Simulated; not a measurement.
What PBE and CCSD(T) cost for HSe2O

HSe2O has 4 atoms, and is taken here with a charge of −1 and with spin multiplicity 1. A run at the CCSD(T)/def2-TZVPPD level (171 basis functions) finished in 1.9 min, on 2 threads of an Arm Neoverse V2. Every run below took under five minutes.

Neighbour distances: Se–O 1.77 to 1.89 Å, Se–H 1.49 Å. Single points, computed with an electronic-structure code. Settings: def2-TZVPPD (171 functions). Each one ran with 2 threads of an Arm Neoverse V2.

Method     Energy (hartree)  Correlation energy (hartree)  HOMO–LUMO gap (eV)  Wall time  Notes
PBE-D4     −4878.18869       –                             –                   3.8 s
r²SCAN-D4  −4878.91484       –                             –                   6.5 s
B3LYP-D4   −4879.05610       –                             –                   5.5 s
PBE0-D4    −4878.32760       –                             3.02                4.6 s
ωB97M-V    −4878.68620       –                             –                   16 s
CCSD(T)    −4875.98261       −0.83682                      –                   1.9 min    19 frozen orbitals

On like hardware and at like settings, r²SCAN-D4 took about 1.7 times as long as PBE-D4, ωB97M-V about 4.1 times and CCSD(T) about 30 times.

The CCSD(T) run was launched with:
    dft run in.yaml --threads 2 --pin off --events-out ev --progress --plain --max-ram 4352MiB

Times are wall-clock times, each measured once on a shared host, where other jobs can slow it. The times of the program are those of a development build of December 2026. Unless noted, its times include a search for a lower state from other starts. Results belong to these settings; their convergence is not shown here.
